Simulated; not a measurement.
C5H5F2NS: results and run times by method

C5H5F2NS (SMILES N#CC1SCCC1(F)F) has 14 atoms, and is taken here as neutral and with spin multiplicity 1. A run at the CCSD(T)/def2-SVP level (155 basis functions) finished in 53 s, on 4 threads of an Arm Neoverse V2. Every run below took under a minute.

Neighbour distances include: C–S 1.85 Å, C–F 1.35 to 1.36 Å, C–N 1.16 Å, C–C 1.46 to 1.55 Å. Single points, computed with an electronic-structure code. Each run used 4 threads of an Arm Neoverse V2.

Method   Basis                       Energy (hartree)  Correlation energy (hartree)  Wall time  Notes
MP2      def2-TZVPP (360 functions)  −844.95111        −1.66245                      12 s       13 frozen orbitals
CCSD(T)  def2-SVP (155 functions)    −844.03492        −1.41362                      53 s       13 frozen orbitals

No ratio is drawn from the two times, since the runs differ in settings.

Another geometry was used too. Neighbour distances include: C–S 1.84 Å, C–F 1.36 Å, C–N 1.14 Å, C–C 1.44 to 1.54 Å. Single point, computed with an electronic-structure code. Settings: def2-SVP (155 functions); no search from other starts. r²SCAN-D4 took 2.1 s on 4 threads of an Arm Neoverse V2. Result: energy −845.43912 hartree.

The CCSD(T)/def2-SVP run was launched with:
    dft run input.yaml --threads 4 --pin off --max-ram 7830MiB --events-out events.jsonl --progress --plain --runs-dir runs

Each time is the wall time of a single run on a host shared with other jobs, which makes it rough. The times of the program are those of a development build of December 2026. Unless noted, its times include a search for a lower state from other starts. The results hold for the settings shown, and need not be converged.
